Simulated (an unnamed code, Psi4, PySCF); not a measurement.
# C5H10O: results and run times by method

C5H10O (SMILES C=COCCC) has 16 atoms, and is taken here as neutral and with spin multiplicity 1. A run at the CCSD(T)/def2-TZVPP level (326 basis functions) needed 13 s in the unnamed code, on one NVIDIA H100 GPU and 2 threads of an AMD EPYC 7R13 (Zen 3).

Neighbour distances: C–O 1.35 to 1.42 Å, C–C 1.33 to 1.52 Å, C–H 1.08 to 1.10 Å. Single points, computed with the unnamed code. Each one ran with one NVIDIA H100 GPU and 2 threads of an AMD EPYC 7R13 (Zen 3).

| Method | Basis | Energy (hartree) | Correlation energy (hartree) | HOMO–LUMO gap (eV) | Dipole (D) | Wall time | Notes |
| --- | --- | --- | --- | --- | --- | --- | --- |
| PBE-D4 | def2-TZVPP (326 functions) | −271.50166 | – | 4.98 | 1.74 | 5.5 s | also forces |
| r²SCAN-D4 | def2-TZVPP (326 functions) | −271.68825 | – | 5.46 | 1.78 | 6.0 s | also forces |
| PBE0-D4 | def2-TZVPP (326 functions) | −271.53111 | – | 7.19 | – | 6.0 s |  |
| ωB97M-V | def2-TZVPP (326 functions) | −271.71490 | – | 11.31 | 1.74 | 12 s | also forces |
| ωB97X-V | def2-TZVPP (326 functions) | −271.76620 | – | 11.72 | – | 11 s |  |
| B2PLYP | def2-TZVPP (326 functions) | −271.61045 | – | – | – | 6.5 s | 6 frozen orbitals |
| MP2 | def2-QZVPP (642 functions) | −271.26737 | −1.15564 | – | – | 5.5 s | 6 frozen orbitals |
| CCSD(T) | def2-TZVPP (326 functions) | −271.28187 | −1.18291 | – | – | 13 s | 6 frozen orbitals |

No ratio to PBE-D4/def2-TZVPP is drawn for the higher levels, because of different settings or a GPU on a shared host.

Another geometry was used too. Neighbour distances: C–O 1.34 to 1.41 Å, C–C 1.33 to 1.52 Å, C–H 1.08 to 1.10 Å. Single points, computed with Psi4 1.11. Settings: 6-31G* (104 functions).

| Method | Energy (hartree) | Correlation energy (hartree) | HOMO–LUMO gap (eV) | Dipole (D) | Notes |
| --- | --- | --- | --- | --- | --- |
| PBE | −271.37597 | – | 5.56 | 1.01 |  |
| r²SCAN | −271.56680 | – | 6.03 | 1.02 |  |
| HF | −269.98828 | – | 14.90 | 0.95 |  |
| CAM-B3LYP | −271.59064 | – | 10.47 | 0.97 |  |
| B2PLYP | −271.41356 | – | – | – | 6 frozen orbitals; density fitting for correlation |
| MP2 | −270.80203 | −0.81375 | – | – | 6 frozen orbitals |

No ratio to PBE is drawn for the higher levels, because of different hardware or settings or possibly different loads on the hosts.

Another geometry was used too. Neighbour distances: C–O 1.36 to 1.41 Å, C–C 1.32 to 1.52 Å, C–H 1.07 to 1.10 Å. No bond of normal length joins C5H9O and H, which come within 2.36 Å. The geometry need not be a minimum. Single points, computed with PySCF 2.14.0. Settings: 6-31G* (104 functions). Each one ran with 1 thread of an Intel Xeon at 2.7 GHz.

| Method | Energy (hartree) | Correlation energy (hartree) | HOMO–LUMO gap (eV) | Dipole (D) | Notes |
| --- | --- | --- | --- | --- | --- |
| PBE | −271.19429 | – | 1.37 | 2.61 |  |
| r²SCAN | −271.37531 | – | 1.67 | 2.69 |  |
| B3LYP | −271.55016 | – | 3.09 | 2.65 |  |
| B2PLYP | −271.22077 | – | – | – | 6 frozen orbitals |
| CCSD(T) | −270.72780 | −0.96611 | – | – | 6 frozen orbitals |

The CCSD(T)/def2-TZVPP run was launched with `dft run in.yaml --threads 2 --pin off --events-out ev --progress --plain --max-ram 22528MiB --backend cuda --devices 0, --max-vram 18GiB`.

Times are wall-clock times, each measured once on a host shared with other jobs, which makes it rough. Other jobs may have used the GPU too. The unnamed code was a development build of December 2026, and later builds may differ in speed. Unless noted, its times include a search for a lower state from other starts. Results belong to these settings; their convergence is not shown here.
